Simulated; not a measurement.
The cost of calculations on SnSbH2F3

SnSbH2F3 (SMILES [F][Sn]([F])([F])[SbH2]) has 7 atoms, and is taken here as neutral and with spin multiplicity 3, which need not be its ground state. A run at the PBE0/def2-TZVPD level (250 basis functions) finished in 16 s, on 2 threads of an Intel Xeon Platinum 8488C (Sapphire Rapids). Every run below took under a minute.

Neighbour distances: Sn–Sb 2.85 Å, Sn–F 1.96 Å, Sb–H 1.74 Å. Single point, computed with an electronic-structure code. Settings: def2-TZVPD (250 functions); unrestricted; core potential. PBE0 took 16 s on 2 threads of an Intel Xeon Platinum 8488C (Sapphire Rapids). Result: energy −755.12709 hartree.

Another geometry was used too. Neighbour distances: Sn–Sb 2.79 Å, Sn–F 1.93 Å, Sb–H 1.72 Å. Single point, run with an electronic-structure code. Settings: def2-SVP (104 functions); unrestricted; no search from other starts; core potential. r²SCAN-D4 took 2.9 s on 2 threads of an Intel Xeon Platinum 8488C (Sapphire Rapids). Result: energy −755.03655 hartree.

The PBE0/def2-TZVPD run was launched with:
    dft run input.yaml --threads 2 --pin off --max-ram 4350MiB --events-out events.jsonl --progress --plain --runs-dir runs

Times are wall-clock times, each measured once on a shared host, where other jobs can slow it. The times of the program are those of a development build of December 2026. Unless noted, its times include a search for a lower state from other starts. Results belong to these settings; their convergence is not shown here.
